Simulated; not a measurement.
# Timings for Li30Ti2Br32: PBEsol and HSE06

The system is a supercell of composition Li30Ti2Br32. A run at the HSE06 level (64 atoms, 1×1×1 shifted k mesh) took 49 s, on one NVIDIA GB300 GPU and 8 threads of an Arm Neoverse V2.

Cell: 64 atoms, edges of 10.823 Å, angles of 90°, 19.81 Å³ per atom. Single point with forces, populations and analysis of states, run with an electronic-structure code. Settings: plane waves to 420 eV with PAW; a 1×1×1 shifted k mesh; no spin polarisation; symmetry off. HSE06 took 49 s on one NVIDIA GB300 GPU and 8 threads of an Arm Neoverse V2. Result: gap 1.21 eV, largest force 0.504 eV/Å.

The forces show that the atoms are well away from equilibrium.

Starting cell: 64 atoms, edges of 10.823 Å, angles of 90°, 19.81 Å³ per atom. Its atoms' positions may differ from those above. Relaxation of the atoms, run with an electronic-structure code. Further output: populations. Settings: plane waves to 420 eV with PAW; a 1×1×1 shifted k mesh; no spin polarisation; symmetry off. PBEsol took 8.5 s on one NVIDIA GB300 GPU and 8 threads of an Arm Neoverse V2. Result: gap 0.22 eV.

The HSE06 run was launched with `dft run in.yaml --threads 8 --pin off --max-ram 118750MiB --runs-dir r --events-out ev --progress --plain --backend cuda --devices 0,`.

Each time is the wall time of a single run on a host shared with other jobs, which makes it rough. Other jobs may have used the GPU too. The program was a development build of December 2026, and later builds may differ in speed. Gaps lie between the cell's highest filled and lowest empty level on the k mesh. The results hold for the settings shown, and need not be converged.
